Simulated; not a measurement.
# Timings for C3H3LiSi: HF and r²SCAN

C3H3LiSi has 8 atoms, and is taken here as neutral and with spin multiplicity 1. A run at the r²SCAN-D4/def2-SVP level (84 basis functions) needed 1.4 s, on 2 threads of an Arm Neoverse V2. Every run below took under ten seconds.

Neighbour distances include: Si–C 1.93 to 1.96 Å, Li–Si 2.76 Å, C–C 1.35 to 1.51 Å, Li–C 1.87 Å. Single points, run with an electronic-structure code. Hardware for each run: 2 threads of an Arm Neoverse V2.
- r²SCAN-D4 (def2-SVP, 84 functions; no search from other starts): 1.4 s; energy −412.72017 hartree
- HF (STO-3G, 32 functions): 0.12 s; energy −406.75289 hartree

No ratio is drawn from the two times, since the runs differ in settings.

The r²SCAN-D4/def2-SVP run was launched with `dft run input.yaml --threads 2 --pin off --max-ram 4350MiB --events-out events.jsonl --progress --plain --runs-dir runs`.

Times are wall-clock times, each measured once on a shared host, where other jobs can slow it. The times of the program are those of a development build of December 2026. Unless noted, its times include a search for a lower state from other starts. Results belong to these settings; their convergence is not shown here.
